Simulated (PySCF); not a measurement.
# C4H8BNO3 at 2 levels of theory: results, times and hardware

C4H8BNO3 (SMILES NC(=O)C1CCOBO1) has 17 atoms, and is taken here as neutral and with spin multiplicity 1. A TDDFT calculation at the PBE0/def2-SVPD level (253 basis functions) finished in 55 s in PySCF, on 1 thread of an Arm Neoverse V1.

Neighbour distances include: C–O 1.21 to 1.42 Å, C–N 1.34 Å, B–O 1.34 to 1.36 Å, C–C 1.53 to 1.54 Å. TDDFT calculations with polarisability, computed with PySCF 2.14.0 (with in-house routines). Settings: density fitting. Each run used 1 thread of an Arm Neoverse V1.

| Method | Basis | Lowest singlet excitation (eV) | HOMO–LUMO gap (eV) | Wall time | Notes |
| --- | --- | --- | --- | --- | --- |
| OLYP | pcSseg-0 (97 functions) | 5.68 | 5.52 | 17 s | 1 singlet; Tamm–Dancoff; continuum solvent, chloroform |
| PBE0 | def2-SVPD (253 functions) | 5.77 | 7.71 | 55 s | 6 singlets and 2 triplets |

No ratio is drawn from the two times, since the runs differ in settings.

Times are wall-clock times, each measured once on a host shared with other jobs, which makes it rough. The results hold for the settings shown, and need not be converged.
